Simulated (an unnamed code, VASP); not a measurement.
# What PBE and r²SCAN cost for NaBOF2

The system is a periodic cell of composition NaBOF2. A run at the r²SCAN level (30 atoms, 4×4×3 k mesh) needed 2.1 min in the unnamed code, on 1 thread of an Intel Xeon Platinum 8175M (Skylake).

Cell: 30 atoms, space group C2/c, edges of 6.917, 6.917 and 9.443 Å, angles of 110.3°, 110.3° and 60.3°, 11.99 Å³ per atom. Single points with forces, stress, populations and field gradients, computed with the unnamed code. Settings: a 4×4×3 k mesh; no spin polarisation. Hardware for each run: 1 thread of an Intel Xeon Platinum 8175M (Skylake).
- PBE (plane waves to 420 eV with PAW; also fields on a grid): 67 s; gap 6.28 eV, pressure 0.1 GPa, largest force 0.178 eV/Å
- r²SCAN (plane waves to 500 eV with PAW): 2.1 min; gap 6.98 eV, pressure −3.6 GPa, largest force 0.458 eV/Å

No ratio is drawn from the two times, since the runs differ in settings.

The cell is the same as above. Single point with forces, stress and field gradients, run with VASP 6.6.1. Settings: plane waves to 580 eV with PAW (B, F, Na_pv, O); a 4×4×3 k mesh; no spin polarisation. r²SCAN result: gap 7.02 eV, pressure −3.5 GPa, largest force 0.290 eV/Å.

The r²SCAN (unnamed code) run was launched with `dft run input.yaml --threads 1 --pin off --max-ram 2560MiB --backend cpu --events-out ev --progress --plain --runs-dir out`.

Times are wall-clock times, each measured once on a shared host, where other jobs can slow it. The unnamed code was a development build of December 2026, and later builds may differ in speed. Gaps are read on the k mesh, which can miss the band edges. Results belong to these settings; their convergence is not shown here.
